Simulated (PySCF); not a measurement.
# How long does PBE0 take for C2H12NOPSi2?

C2H12NOPSi2 (SMILES CN(C)[SiH](P)O[SiH3]) has 19 atoms, and is taken here as neutral and with spin multiplicity 1. An NMR calculation at the PBE0/pcSseg-1 level (200 basis functions) finished in 46 s in PySCF, on 1 thread of an Arm Neoverse V1. Every run below took under five minutes.

Neighbour distances include: Si–P 2.24 Å, Si–O 1.62 Å, Si–N 1.71 Å, C–N 1.44 Å. NMR calculations with field gradients and fields on a grid, run with PySCF 2.14.0 (with in-house routines). Settings: density fitting. Hardware for each run: 1 thread of an Arm Neoverse V1.

| Method | Basis | Mean C shielding (ppm) | Mean H shielding (ppm) | HOMO–LUMO gap (eV) | Wall time |
| --- | --- | --- | --- | --- | --- |
| PBE0 | pcSseg-1 (200 functions) | 148.5 | 28.48 | 6.72 | 46 s |
| ωB97X | 6-31++G** (210 functions) | 164.1 | 28.67 | 10.11 | 85 s |

No cost ratio is given, since the runs differ in settings.

Each time is the wall time of a single run on a shared host, where other jobs can slow it. Results belong to these settings; their convergence is not shown here.
